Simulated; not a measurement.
# Si3H2 at 2 levels of theory: results, times and hardware

Si3H2 has 5 atoms, and is taken here as neutral and with spin multiplicity 1. A run at the r²SCAN-D4/def2-SVP level (64 basis functions) needed 0.78 s, on 1 thread of an Intel Xeon 6975P-C (Granite Rapids). Every run below took under ten seconds.

Neighbour distances: Si–Si 2.20 to 2.24 Å, Si–H 1.52 Å. Single points, computed with an electronic-structure code. Each one ran with 1 thread of an Intel Xeon 6975P-C (Granite Rapids).

| Method | Basis | Energy (hartree) | HOMO–LUMO gap (eV) | Wall time | Notes |
| --- | --- | --- | --- | --- | --- |
| r²SCAN-D4 | def2-SVP (64 functions) | −869.17141 | 1.17 | 0.78 s | no search from other starts |
| HF | STO-3G (29 functions) | −857.74409 | – | 0.16 s |  |

No ratio is drawn from the two times, since the runs differ in settings.

The r²SCAN-D4/def2-SVP run was launched with `dft run input.yaml --threads 1 --pin off --max-ram 2610MiB --events-out events.jsonl --progress --plain --runs-dir runs`.

Each time is the wall time of a single run on a host shared with other jobs, which makes it rough. The times of the program are those of a development build of December 2026. Unless noted, its times include a search for a lower state from other starts. Results belong to these settings; their convergence is not shown here.
